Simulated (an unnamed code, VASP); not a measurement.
# The cost of calculations on CsH3O2

The system is a crystal of composition CsH3O2. A relaxation of cell and atoms at the r²SCAN+rVV10 level (6 atoms, 6×6×6 k mesh) finished in 60 s in the unnamed code, on 2 threads of an Arm Neoverse V1.

Starting cell: 6 atoms, space group Immm, edges of 4.612 Å, angles of 104.9°, 124.6° and 100.1°, 11.90 Å³ per atom. Relaxation of cell and atoms, computed with the unnamed code. Further output: fields on a grid. Settings: plane waves to 500 eV with PAW; a 6×6×6 k mesh; no spin polarisation. r²SCAN+rVV10 took 60 s on 2 threads of an Arm Neoverse V1. Result: relaxed volume 11.98 Å³/atom, gap 1.08 eV.

The cell is the same as at the start above. Single point with forces and stress, run with VASP 6.6.1. Settings: plane waves to 600 eV with PAW (Cs_sv, H, O); a 6×6×6 k mesh; no spin polarisation; PBEsol. Result: gap 0.88 eV, pressure 0.1 GPa, largest force 0.071 eV/Å.

The r²SCAN+rVV10 run was launched with `dft run input.yaml --threads 2 --pin off --max-ram 2211MiB --backend cpu --events-out ev --progress --plain --runs-dir out`.

Times are wall-clock times, each measured once on a host shared with other jobs, which makes it rough. The unnamed code was a development build of December 2026, and later builds may differ in speed. Gaps are read on the k mesh, which can miss the band edges. Results belong to these settings; their convergence is not shown here.
